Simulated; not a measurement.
Sn4Ge3 at 7 levels of theory: results, times and hardware

Sn4Ge3 has 7 atoms, and is taken here as neutral and with spin multiplicity 1. A run at the RPA@PBE/def2-SVP level (200 basis functions) needed 11 s, on 4 threads of an AMD EPYC 7B13 (Zen 3), building on an earlier run. Every run below took under a minute.

Neighbour distances: Sn–Sn 3.03 to 3.10 Å, Sn–Ge 2.81 to 2.98 Å, Ge–Ge 2.61 to 2.62 Å. Single points, run with an electronic-structure code. Settings: no search from other starts. Hardware for each run: 4 threads of an AMD EPYC 7B13 (Zen 3).

Method     Basis                      Energy (hartree)  Correlation energy (hartree)  HOMO–LUMO gap (eV)  Dipole (D)  Wall time  Notes
PBE-D4     def2-SVP (200 functions)   −7086.78795       –                             1.53                –           3.4 s      core potential; started from an earlier run
r²SCAN-D4  def2-TZVP (344 functions)  −7088.79680       –                             1.70                –           16 s       core potential; started from an earlier run
HSE06      STO-3G (162 functions)     −30018.93417      –                             –                   0.84        18 s       also forces
PBE0-D4    def2-SVP (200 functions)   −7086.95292       –                             2.79                –           8.5 s      core potential; started from an earlier run
B2PLYP     def2-TZVP (344 functions)  −7086.57106       –                             –                   –           34 s       43 frozen orbitals; core potential; started from an earlier run
MP2        def2-SVP (200 functions)   −7079.99438       −1.13914                      –                   –           9.5 s      43 frozen orbitals; core potential; started from an earlier run
RPA@PBE    def2-SVP (200 functions)   −7080.33186       −1.57591                      –                   –           11 s       43 frozen orbitals; core potential; started from an earlier run

No ratio to PBE-D4/def2-SVP is drawn for the higher levels, because of different settings or a start from an earlier run.

The RPA@PBE/def2-SVP run was launched with:
    dft run in.yaml --threads 4 --pin off --events-out ev --progress --plain --max-ram 4787MiB

Times are wall-clock times, each measured once on a host shared with other jobs, which makes it rough. The program was a development build of December 2026, and later builds may differ in speed. Results belong to these settings; their convergence is not shown here.
